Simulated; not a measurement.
# C2H5GeO at 2 levels of theory: results, times and hardware

C2H5GeO (SMILES C1[CH2][GeH][O]1) has 9 atoms, and is taken here as neutral and with spin multiplicity 2. A run at the r²SCAN-D4/def2-SVP level (99 basis functions) finished in 9.7 s, on 2 threads of an Intel Xeon at 2.5 GHz (Skylake/Cascade Lake). Every run below took under ten seconds.

Neighbour distances include: Ge–O 1.85 Å, Ge–C 2.09 Å, C–O 1.41 Å, C–C 1.52 Å. Single points, computed with an electronic-structure code. Settings: unrestricted. Each run used 2 threads of an Intel Xeon at 2.5 GHz (Skylake/Cascade Lake).
- r²SCAN-D4 (def2-SVP, 99 functions; no search from other starts): 9.7 s; energy −2230.91925 hartree
- HF (STO-3G, 38 functions): 2.2 s; energy −2203.25459 hartree

No cost ratio is given, since the runs differ in settings. A busy host probably lengthened the run of HF/STO-3G.

The r²SCAN-D4/def2-SVP run was launched with `dft run input.yaml --threads 2 --pin off --max-ram 4350MiB --events-out events.jsonl --progress --plain --runs-dir runs`.

Each time is the wall time of a single run on a shared host, where other jobs can slow it. The times of the program are those of a development build of December 2026. Unless noted, its times include a search for a lower state from other starts. The results hold for the settings shown, and need not be converged.
